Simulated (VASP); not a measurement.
# CsCu4S3: results and run times by method

The system is a periodic cell of composition CsCu4S3. A run at the r²SCAN level (8 atoms, 3×3×1 k mesh) took 3.9 min in VASP, with 1 MPI rank on an Intel Xeon Platinum 8488C (Sapphire Rapids). Every run below took under five minutes.

Cell: 8 atoms, space group P1, edges of 4.021, 3.913 and 9.519 Å, angles of 89.7°, 90.4° and 90.6°, 18.72 Å³ per atom. Single points with forces and stress, run with VASP 6.6.1. Settings: a 3×3×1 k mesh; no spin polarisation. Each one ran with 1 MPI rank on an Intel Xeon Platinum 8488C (Sapphire Rapids).

| Method | Basis | Gap (eV) | Pressure (GPa) | Largest force (eV/Å) | Wall time |
| --- | --- | --- | --- | --- | --- |
| PBE | PAW (Cs_sv, Cu, S), 600 eV | none | 2.6 | 0.793 | 41 s |
| r²SCAN | PAW (Cs_sv, Cu, S), 520 eV | none | 0.6 | 0.693 | 3.9 min |

No cost ratio is given, since the runs differ in settings. The forces show that the atoms are well away from equilibrium. The time of r²SCAN includes a first step with PBE, which took 50 s.

Each step of the r²SCAN run was launched with `mpirun -np 1 vasp_std > vasp.out`.

Each time is the wall time of a single run on a host shared with other jobs, which makes it rough. The 3×3×1 mesh is coarse, and a denser one would cost more. The results hold for the settings shown, and need not be converged.
